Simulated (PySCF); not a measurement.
# Timings for C14H14F3NO2: PBE, B3LYP and more

C14H14F3NO2 (SMILES CC(C)(C)OC(=O)n1c(C(F)(F)F)cc2ccccc21) has 34 atoms, and is taken here as neutral and with spin multiplicity 1. An NMR calculation at the B3LYP/pcSseg-1 level (410 basis functions) needed 6.6 min in PySCF, on 1 thread of an Intel Xeon Platinum 8259CL (Cascade Lake).

Neighbour distances include: C–F 1.34 to 1.35 Å, C–O 1.20 to 1.46 Å, C–N 1.39 to 1.40 Å, C–C 1.36 to 1.53 Å. NMR calculations, run with PySCF 2.14.0 (with in-house routines). Settings: pcSseg-1 (410 functions); density fitting. Each one ran with 1 thread of an Intel Xeon Platinum 8259CL (Cascade Lake).

| Method | Mean C shielding (ppm) | Mean H shielding (ppm) | HOMO–LUMO gap (eV) | Wall time |
| --- | --- | --- | --- | --- |
| PBE | 76.6 | 27.66 | 3.66 | 12 min |
| B3LYP | 74.0 | 27.84 | 5.05 | 6.6 min |
| PBE0 | 80.0 | 27.68 | 5.43 | 7.5 min |

No ratio to PBE is drawn for B3LYP or PBE0, because of possibly different loads on the hosts. A busy host probably lengthened the runs of PBE, B3LYP and PBE0.

Each time is the wall time of a single run on a host shared with other jobs, which makes it rough. The results hold for the settings shown, and need not be converged.
